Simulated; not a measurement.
# What PBE and PBE0 cost for TeOCl2

TeOCl2 has 4 atoms, and is taken here with a charge of +1 and with spin multiplicity 2. A run at the PBE0-D4/def2-TZVP level (155 basis functions) finished in 7.0 s, on 4 threads of an Arm Neoverse V1, building on an earlier run. Every run below took under ten seconds.

Neighbour distances: Te–Cl 2.42 Å, Te–O 1.83 Å. Single points, run with an electronic-structure code. Settings: def2-TZVP (155 functions); unrestricted; no search from other starts; core potential; started from an earlier run. Each one ran with 4 threads of an Arm Neoverse V1.

| Method | Energy (hartree) | Wall time |
| --- | --- | --- |
| PBE-D4 | −1262.90710 | 2.4 s |
| r²SCAN-D4 | −1263.35174 | 5.5 s |
| PBE0-D4 | −1262.96572 | 7.0 s |

No ratio to PBE-D4 is drawn for r²SCAN-D4 or PBE0-D4, because of a start from an earlier run.

The PBE0-D4 run was launched with `dft run in.yaml --threads 4 --pin off --events-out ev --progress --plain --max-ram 3916MiB`.

Each time is the wall time of a single run on a host shared with other jobs, which makes it rough. The times of the program are those of a development build of December 2026. Results belong to these settings; their convergence is not shown here.
